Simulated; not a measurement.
# Timings for Hf2S2: PBE, PBE0 and more

Hf2S2 has 4 atoms, and is taken here as neutral and with spin multiplicity 1. A run at the PBE0-D4/def2-TZVP level (154 basis functions) finished in 3.1 s, on 4 threads of an Arm Neoverse V1, building on an earlier run. Every run below took under ten seconds.

Neighbour distances: Hf–Hf 2.63 Å, Hf–S 2.39 Å. Single points, run with an electronic-structure code. Settings: def2-TZVP (154 functions); no search from other starts; core potential; started from an earlier run. Each one ran with 4 threads of an Arm Neoverse V1.
- PBE-D4: 2.3 s; energy −892.23050 hartree, HOMO–LUMO gap 0.55 eV
- r²SCAN-D4: 5.5 s; energy −892.49742 hartree, HOMO–LUMO gap 0.78 eV
- PBE0-D4: 3.1 s; energy −892.20726 hartree, HOMO–LUMO gap 1.86 eV

No ratio to PBE-D4 is drawn for r²SCAN-D4 or PBE0-D4, because of a start from an earlier run.

The PBE0-D4 run was launched with `dft run in.yaml --threads 4 --pin off --events-out ev --progress --plain --max-ram 3916MiB`.

Each time is the wall time of a single run on a shared host, where other jobs can slow it. The program was a development build of December 2026, and later builds may differ in speed. The results hold for the settings shown, and need not be converged.
